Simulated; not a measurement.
How long does CCSD(T) take for Zn3O3?

Zn3O3 has 6 atoms, and is taken here as neutral and with spin multiplicity 1. A run at the CCSD(T)/def2-SVP level (135 basis functions) took 21 s, on 4 threads of an Arm Neoverse V2, building on an earlier run.

Neighbour distances: Zn–Zn 2.61 Å, Zn–O 1.81 Å. Single points, computed with an electronic-structure code. Settings: no search from other starts; started from an earlier run. Hardware for each run: 4 threads of an Arm Neoverse V2.

Method      Basis                      Energy (hartree)  Correlation energy (hartree)  HOMO–LUMO gap (eV)  Wall time  Notes
BLYP-D4     def2-TZVP (237 functions)  −5564.26574       –                             2.73                3.8 s
PBE-D4      def2-TZVP (237 functions)  −5562.99630       –                             2.84                4.0 s      also forces
r²SCAN-D4   def2-TZVP (237 functions)  −5563.87140       –                             3.36                7.0 s
HF          def2-TZVP (237 functions)  −5558.09102       –                             11.81               4.9 s
PBE0-D4     def2-TZVP (237 functions)  −5563.01985       –                             5.23                8.0 s
r²SCAN0-D4  def2-TZVP (237 functions)  −5563.70011       –                             5.59                11 s
MP2         def2-TZVP (237 functions)  −5560.10999       −2.01891                      –                   6.5 s      30 frozen orbitals
RPA@PBE     def2-TZVP (237 functions)  −5560.57030       −2.65467                      –                   8.5 s      30 frozen orbitals
CCSD(T)     def2-SVP (135 functions)   −5558.52449       −1.45869                      –                   21 s       30 frozen orbitals

No ratio to PBE-D4/def2-TZVP is drawn for the higher levels, since the runs differ in settings.

The CCSD(T)/def2-SVP run was launched with:
    dft run in.yaml --threads 4 --pin off --events-out ev --progress --plain --max-ram 4787MiB

Times are wall-clock times, each measured once on a shared host, where other jobs can slow it. The program was a development build of December 2026, and later builds may differ in speed. The results hold for the settings shown, and need not be converged.
